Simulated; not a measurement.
The cost of calculations on C6H12

C6H12 has 18 atoms, and is taken here with a charge of +1 and with spin multiplicity 2. A run at the CCSD(T)/def2-TZVPP level (354 basis functions) took 3.3 min, on one NVIDIA H100 GPU and 2 threads of an AMD EPYC 7R13 (Zen 3). Every run below took under five minutes.

Neighbour distances: C–C 1.33 to 1.53 Å, C–H 1.09 Å. Single points, computed with an electronic-structure code. Settings: unrestricted. Each one ran with one NVIDIA H100 GPU and 2 threads of an AMD EPYC 7R13 (Zen 3).

Method     Basis                       Energy (hartree)  Correlation energy (hartree)  Wall time  Notes
PBE-D4     def2-TZVPP (354 functions)  −235.28111        –                             21 s
r²SCAN-D4  def2-TZVPP (354 functions)  −235.46164        –                             26 s
B3LYP-D4   def2-TZVPP (354 functions)  −235.63887        –                             25 s
PBE0-D4    def2-TZVPP (354 functions)  −235.32080        –                             18 s
ωB97M-V    def2-TZVPP (354 functions)  −235.46499        –                             28 s
B2PLYP     def2-TZVPP (354 functions)  −235.37248        –                             26 s       6 frozen orbitals
MP2        def2-QZVPP (702 functions)  −235.02829        −1.03496                      12 s       6 frozen orbitals
CCSD(T)    def2-TZVPP (354 functions)  −235.06906        −1.08689                      3.3 min    6 frozen orbitals

No ratio to PBE-D4/def2-TZVPP is drawn for the higher levels, because of different settings or searches for a lower state. A busy host probably lengthened several of these runs.

The CCSD(T)/def2-TZVPP run was launched with:
    dft run in.yaml --threads 2 --pin off --events-out ev --progress --plain --max-ram 32768MiB --backend cuda --devices 0, --max-vram 18GiB

Each time is the wall time of a single run on a host shared with other jobs, which makes it rough. Other jobs may have used the GPU too. The program was a development build of December 2026, and later builds may differ in speed. Unless noted, its times include a search for a lower state from other starts. The results hold for the settings shown, and need not be converged.
